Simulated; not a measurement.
# The cost of calculations on C3H7BGeN2

C3H7BGeN2 (SMILES Bc1c[c]([GeH3])n[nH]1) has 14 atoms, and is taken here as neutral and with spin multiplicity 1. A run at the r²SCAN-D4/def2-SVP level (151 basis functions) finished in 3.9 s, on 2 threads of an Arm Neoverse V1.

Neighbour distances include: Ge–C 1.93 Å, N–N 1.32 Å, C–N 1.33 to 1.37 Å, C–C 1.40 Å. Single points, computed with an electronic-structure code. Each one ran with 2 threads of an Arm Neoverse V1.

| Method | Basis | Energy (hartree) | HOMO–LUMO gap (eV) | Wall time | Notes |
| --- | --- | --- | --- | --- | --- |
| r²SCAN-D4 | def2-SVP (151 functions) | −2329.24610 | 4.18 | 3.9 s | no search from other starts |
| HF | STO-3G (55 functions) | −2299.88831 | – | 0.42 s |  |

No cost ratio is given, since the runs differ in settings.

The r²SCAN-D4/def2-SVP run was launched with `dft run input.yaml --threads 2 --pin off --max-ram 5220MiB --events-out events.jsonl --progress --plain --runs-dir runs`.

Each time is the wall time of a single run on a shared host, where other jobs can slow it. The program was a development build of December 2026, and later builds may differ in speed. Unless noted, its times include a search for a lower state from other starts. The results hold for the settings shown, and need not be converged.
